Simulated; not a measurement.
# The cost of calculations on C2H3FGa

C2H3FGa has 7 atoms, and is taken here as neutral and with spin multiplicity 2. A run at the MP2/def2-SVP level (89 basis functions) took 5.4 s, on 1 thread of an Arm Neoverse V1. Every run below took under a minute.

Neighbour distances: Ga–F 1.77 Å, Ga–C 1.99 Å, C–C 1.34 Å, C–H 1.10 Å. Single points, computed with an electronic-structure code. Settings: def2-SVP (89 functions); unrestricted. Hardware for each run: 1 thread of an Arm Neoverse V1.

| Method | Energy (hartree) | Correlation energy (hartree) | Wall time | Notes |
| --- | --- | --- | --- | --- |
| PBE | −2101.81742 | – | 4.5 s |  |
| r²SCAN | −2102.21071 | – | 11 s |  |
| HF | −2099.77657 | – | 6.0 s |  |
| B3LYP | −2102.36060 | – | 6.0 s |  |
| MP2 | −2100.41226 | −0.63568 | 5.4 s | 12 frozen orbitals |

No ratio to PBE is drawn for r²SCAN, B3LYP or MP2, because of searches for a lower state.

The MP2 run was launched with `dft run job.yaml --threads 1 --pin off --max-ram 3480MiB --events-out events.jsonl --progress --plain --runs-dir runs`.

Times are wall-clock times, each measured once on a shared host, where other jobs can slow it. The program was a development build of December 2026, and later builds may differ in speed. Unless noted, its times include a search for a lower state from other starts. The results hold for the settings shown, and need not be converged.
